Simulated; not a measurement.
# How long does r²SCAN take for CH6CuSbSi?

CH6CuSbSi (SMILES C[SiH]=[SbH+][CuH-]) has 10 atoms, and is taken here as neutral and with spin multiplicity 1. A run at the r²SCAN-D4/def2-SVP level (119 basis functions) needed 5.1 s, on 2 threads of an Intel Xeon at 2.5 GHz (Skylake/Cascade Lake). Every run below took under a minute.

Neighbour distances include: Cu–Sb 2.67 Å, Si–Sb 2.46 Å, Si–C 1.90 Å, Sb–H 1.68 Å. Single points, computed with an electronic-structure code. Hardware for each run: 2 threads of an Intel Xeon at 2.5 GHz (Skylake/Cascade Lake).

| Method | Basis | Energy (hartree) | Wall time | Notes |
| --- | --- | --- | --- | --- |
| r²SCAN-D4 | def2-SVP (119 functions) | −2211.60837 | 5.1 s | no search from other starts; core potential |
| HF | STO-3G (65 functions) | −8198.10945 | 23 s |  |

No ratio is drawn from the two times, since the runs differ in settings.

The r²SCAN-D4/def2-SVP run was launched with `dft run input.yaml --threads 2 --pin off --max-ram 4350MiB --events-out events.jsonl --progress --plain --runs-dir runs`.

Times are wall-clock times, each measured once on a host shared with other jobs, which makes it rough. The times of the program are those of a development build of December 2026. Unless noted, its times include a search for a lower state from other starts. The results hold for the settings shown, and need not be converged.
